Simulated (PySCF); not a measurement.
# The cost of calculations on BiH2OF3

BiH2OF3 has 7 atoms, and is taken here as neutral and with spin multiplicity 1. A run at the M06-L level (92 basis functions) needed 5.6 s in PySCF, on 2 threads of an Arm Neoverse V1, building on an earlier run. Every run below took under ten seconds.

Neighbour distances: Bi–F 2.03 to 2.04 Å, Bi–O 2.62 Å, O–H 0.97 Å. Single points with forces, run with PySCF 2.14.0. Settings: Bi def2-SVP with ECP60, F def2-SVP, O def2-SVP, H def2-SVP (92 functions); density fitting; started from an earlier run. Hardware for each run: 2 threads of an Arm Neoverse V1.

| Method | Energy (hartree) | HOMO–LUMO gap (eV) | Dipole (D) | Wall time |
| --- | --- | --- | --- | --- |
| PBE | −590.04465 | 5.41 | 3.72 | 4.1 s |
| M06-L | −590.47262 | 6.12 | 4.21 | 5.6 s |

No cost ratio is given, because of a start from an earlier run.

The M06-L run was launched with `OMP_NUM_THREADS=2 python run.py`.

Each time is the wall time of a single run on a host shared with other jobs, which makes it rough. Results belong to these settings; their convergence is not shown here.
